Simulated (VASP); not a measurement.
OsRh: results and run times by method

The system is a crystal of composition OsRh. A run at the r²SCAN level (2 atoms, 11×11×11 k mesh) needed 1.9 min in VASP, with 1 MPI rank on an AMD EPYC (Zen 5).

Cell: 2 atoms, space group Pm-3m, edges of 3.152 Å, angles of 90°, 15.66 Å³ per atom. Single points, run with VASP 6.6.1.

Method  Basis                    k mesh    Gap (eV)  Pressure (GPa)  Wall time  Hardware                                                 Notes
PBE     PAW (Os, Rh_pv), 600 eV  6×6×6     none      −17.9           40 s       1 MPI rank, Intel Xeon Platinum 8481C (Sapphire Rapids)  spin-polarised; also populations
r²SCAN  PAW (Os, Rh_pv), 660 eV  11×11×11  none      −23.3           1.9 min    1 MPI rank, AMD EPYC (Zen 5)                             no spin polarisation

No cost ratio is given, since the runs differ in hardware and settings. The time of r²SCAN includes a first step with PBE, which took 28 s.

Each step of the r²SCAN run was launched with:
    mpirun -np 1 vasp_std > vasp.out

Each time is the wall time of a single run on a host shared with other jobs, which makes it rough. The results hold for the settings shown, and need not be converged.
